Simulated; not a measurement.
# SrCuSb at 3 levels of theory: results, times and hardware

The system is a crystal of composition SrCuSb. A run at the r²SCAN+U level (6 atoms, 5×5×3 k mesh) finished in 9.8 s, on 1 thread of an Intel Xeon 6975P-C (Granite Rapids). Every run below took under five minutes.

Starting cell: 6 atoms, space group P6_3/mmc, edges of 4.511, 4.511 and 8.914 Å, angles of 90°, 90° and 120°, 26.18 Å³ per atom. Relaxations of cell and atoms, run with an electronic-structure code. Settings: plane waves to 420 eV with PAW; a 9×9×4 k mesh; no spin polarisation.
- PBE: 85 s on 1 thread of an Arm Neoverse V2; relaxed volume 26.54 Å³/atom, no gap
- PBEsol: 20 s on 2 threads of an Intel Xeon 6975P-C (Granite Rapids); relaxed volume 25.18 Å³/atom, no gap

No ratio is drawn from the two times, since the runs differ in hardware and settings.

Another cell: 6 atoms, space group P6_3/mmc, edges of 4.560, 4.560 and 8.169 Å, angles of 90°, 90° and 60°, 24.51 Å³ per atom. Single point with forces and stress, run with an electronic-structure code. Settings: plane waves to 500 eV with PAW; a 5×5×3 k mesh; no spin polarisation. r²SCAN+U (U = 1.5 eV on Cu) took 9.8 s on 1 thread of an Intel Xeon 6975P-C (Granite Rapids). Result: no gap, pressure 18.0 GPa.

The r²SCAN+U run was launched with `dft run input.yaml --threads 1 --pin off --max-ram 2560MiB --backend cpu --events-out ev --progress --plain --runs-dir out`.

Times are wall-clock times, each measured once on a host shared with other jobs, which makes it rough. The program was a development build of December 2026, and later builds may differ in speed. Results belong to these settings; their convergence is not shown here.
